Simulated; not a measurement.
# What PBE and PBE0 cost for C14H42Si6

C14H42Si6 has 62 atoms, and is taken here with a charge of −1 and with spin multiplicity 2. A run at the PBE0-D4/def2-TZVP level (908 basis functions) took 27 s, on one NVIDIA H100 GPU and 2 threads of an AMD EPYC 7R13 (Zen 3). Every run below took under a minute.

Neighbour distances: Si–Si 2.36 to 2.37 Å, Si–C 1.90 to 1.91 Å, C–H 1.11 Å. Single points, run with an electronic-structure code. Settings: def2-TZVP (908 functions); unrestricted; no search from other starts; density fitting. Hardware for each run: one NVIDIA H100 GPU and 2 threads of an AMD EPYC 7R13 (Zen 3).
- PBE-D4 (started from an earlier run): 20 s; energy −2294.51509 hartree
- PBE0-D4: 27 s; energy −2294.78868 hartree

No cost ratio is given, since the runs differ in settings. The highest filled level lies above zero in at least one run, where the extra charge is then held only by the finite basis.

The PBE0-D4 run was launched with `dft run in.yaml --threads 2 --pin off --events-out ev --progress --plain --max-ram 32768MiB --backend cuda --devices 0, --max-vram 18GiB`.

Each time is the wall time of a single run on a shared host, where other jobs can slow it. Other jobs may have used the GPU too. The program was a development build of December 2026, and later builds may differ in speed. The results hold for the settings shown, and need not be converged.
